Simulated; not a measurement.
The cost of calculations on BrF3

The system is a crystal of composition BrF3. A relaxation of cell and atoms at the r²SCAN+rVV10 level (8 atoms, 4×4×4 k mesh) finished in 6.7 min, on 2 threads of an AMD EPYC 7R13 (Zen 3). Every run below took under ten minutes.

Starting cell: 8 atoms, space group C2/m, edges of 6.900, 6.900 and 5.936 Å, angles of 99.5°, 99.5° and 119.5°, 29.04 Å³ per atom. Relaxation of cell and atoms, computed with an electronic-structure code. Settings: plane waves to 500 eV with PAW; a 4×4×4 k mesh; no spin polarisation. r²SCAN+rVV10 took 6.7 min on 2 threads of an AMD EPYC 7R13 (Zen 3). Result: relaxed volume 21.05 Å³/atom, gap 3.16 eV.

Starting cell: 16 atoms, space group P1, edges of 6.997, 6.877 and 11.900 Å, angles of 100.4°, 99.9° and 119.6°, 29.14 Å³ per atom. Relaxation of cell and atoms, computed with an electronic-structure code. Further output: fields on a grid. Settings: plane waves to 420 eV with PAW; a 4×4×2 k mesh; no spin polarisation. PBEsol took 3.8 min on one NVIDIA H100 GPU and 2 threads of an AMD EPYC 7R13 (Zen 3). Result: relaxed volume 29.05 Å³/atom, gap 2.65 eV.

The r²SCAN+rVV10 run was launched with:
    dft run input.yaml --threads 2 --pin off --max-ram 29491MiB --backend cpu --events-out ev --progress --plain --runs-dir out

Times are wall-clock times, each measured once on a shared host, where other jobs can slow it. Other jobs may have used the GPU too. The program was a development build of December 2026, and later builds may differ in speed. Gaps are read on the k mesh, which can miss the band edges. Results belong to these settings; their convergence is not shown here.
